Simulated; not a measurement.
# The cost of calculations on Ta23InO59

The system is a supercell of composition Ta23InO59 with a charge of +1 per cell. A run at the r²SCAN level (83 atoms, 1×1×1 k mesh) took 63 s, on 8 threads of an Arm Neoverse V2. Every run below took under five minutes.

Cell: 83 atoms, edges of 13.272, 13.272 and 10.709 Å, angles of 90°, 90° and 50.9°, 17.63 Å³ per atom. Single points with forces, computed with an electronic-structure code. Settings: a 1×1×1 k mesh; spin-polarised; total moment held. Hardware for each run: 8 threads of an Arm Neoverse V2.

| Method | Basis | Gap (eV) | Largest force (eV/Å) | Net moment (μB) | Wall time | Notes |
| --- | --- | --- | --- | --- | --- | --- |
| PBEsol | PAW (an earlier set), 420 eV | 0.03 | 0.028 | 1.00 | 12 s | started from an earlier run |
| r²SCAN | PAW (an earlier set), 500 eV | 0.04 | 0.380 | 1.00 | 63 s |  |

No cost ratio is given, since the runs differ in settings.

The r²SCAN run was launched with `dft run input.yaml --threads 8 --pin off --max-ram 19783MiB --backend cpu --events-out ev --progress --plain --runs-dir out`.

Times are wall-clock times, each measured once on a host shared with other jobs, which makes it rough. The times of the program are those of a development build of December 2026. With spin, its times can include a search for a lower state. Gaps lie between the cell's highest filled and lowest empty level on the k mesh. Results belong to these settings; their convergence is not shown here.
